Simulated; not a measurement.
# C3H4Si: results and run times by method

C3H4Si has 8 atoms, and is taken here as neutral and with spin multiplicity 1. A run at the CCSD(T)/def2-TZVPP level (191 basis functions) finished in 43 s, on 2 threads of an Arm Neoverse V2. Every run below took under a minute.

Neighbour distances: Si–C 1.63 to 1.85 Å, C–C 1.33 Å, C–H 1.08 to 1.09 Å. Single points, computed with an electronic-structure code. Settings: def2-TZVPP (191 functions). Each run used 2 threads of an Arm Neoverse V2.

| Method | Energy (hartree) | Correlation energy (hartree) | HOMO–LUMO gap (eV) | Wall time | Notes |
| --- | --- | --- | --- | --- | --- |
| PBE-D4 | −405.80378 | – | – | 2.0 s |  |
| r²SCAN-D4 | −406.00075 | – | – | 3.8 s |  |
| B3LYP-D4 | −406.13510 | – | – | 2.0 s |  |
| PBE0-D4 | −405.83013 | – | 3.86 | 2.2 s |  |
| ωB97M-V | −406.01976 | – | – | 7.5 s |  |
| CCSD(T) | −405.39818 | −0.66760 | – | 43 s | 8 frozen orbitals |

At the same numerical settings on the same kind of machine, r²SCAN-D4 took about 1.9 times as long as PBE-D4, ωB97M-V about 3.8 times and CCSD(T) about 22 times.

The CCSD(T) run was launched with `dft run in.yaml --threads 2 --pin off --events-out ev --progress --plain --max-ram 4352MiB`.

Each time is the wall time of a single run on a host shared with other jobs, which makes it rough. The program was a development build of December 2026, and later builds may differ in speed. Unless noted, its times include a search for a lower state from other starts. Results belong to these settings; their convergence is not shown here.
